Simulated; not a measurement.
# The cost of calculations on Ga2Si2H6O

Ga2Si2H6O has 11 atoms, and is taken here as neutral and with spin multiplicity 1. A run at the CCSD(T)/def2-SVP level (144 basis functions) needed 23 s, on 4 threads of an Arm Neoverse V2. Every run below took under a minute.

Neighbour distances include: Ga–Ga 2.53 Å, Ga–Si 2.41 to 2.90 Å, Ga–O 1.85 Å, Si–O 1.65 Å. Single points, computed with an electronic-structure code. Each one ran with 4 threads of an Arm Neoverse V2.

| Method | Basis | Energy (hartree) | Correlation energy (hartree) | HOMO–LUMO gap (eV) | Dipole (D) | Wall time | Notes |
| --- | --- | --- | --- | --- | --- | --- | --- |
| LDA | def2-TZVPP (295 functions) | −4498.68419 | – | 1.66 | – | 2.1 s |  |
| revPBE-D4 | def2-TZVPP (295 functions) | −4507.22951 | – | 1.80 | – | 3.4 s |  |
| B97M-V | def2-TZVPP (295 functions) | −4506.72252 | – | 1.95 | – | 17 s |  |
| r²SCAN-D4 | def2-TZVPP (295 functions) | −4507.52155 | – | 2.04 | 1.87 | 9.0 s | also forces |
| HSE06-D4 | def2-TZVPP (295 functions) | −4506.78712 | – | 2.60 | – | 8.5 s |  |
| PBE0-D4 | def2-TZVPP (295 functions) | −4506.80540 | – | 3.35 | – | 7.5 s |  |
| r²SCANh-D4 | def2-TZVPP (295 functions) | −4507.49118 | – | 2.63 | – | 12 s |  |
| PBE-QIDH | def2-TZVPP (295 functions) | −4505.93740 | – | – | – | 12 s | 29 frozen orbitals |
| MP2 | def2-TZVPP (295 functions) | −4503.75085 | −0.92752 | – | – | 7.5 s | 29 frozen orbitals |
| RPA@PBE | def2-TZVPP (295 functions) | −4504.25085 | −1.53894 | – | – | 8.5 s | 29 frozen orbitals |
| CCSD(T) | def2-SVP (144 functions) | −4502.87744 | −0.85786 | – | – | 23 s | 29 frozen orbitals |

With matching settings and hardware, PBE-QIDH/def2-TZVPP took about 5.8 times as long as LDA/def2-TZVPP, MP2/def2-TZVPP about 3.7 times and RPA@PBE/def2-TZVPP about 4.1 times. No ratio to LDA/def2-TZVPP is drawn for r²SCAN-D4/def2-TZVPP or CCSD(T)/def2-SVP, since the runs differ in settings.

The CCSD(T)/def2-SVP run was launched with `dft run in.yaml --threads 4 --pin off --events-out ev --progress --plain --max-ram 10444MiB`.

Each time is the wall time of a single run on a shared host, where other jobs can slow it. The program was a development build of December 2026, and later builds may differ in speed. Unless noted, its times include a search for a lower state from other starts. Results belong to these settings; their convergence is not shown here.
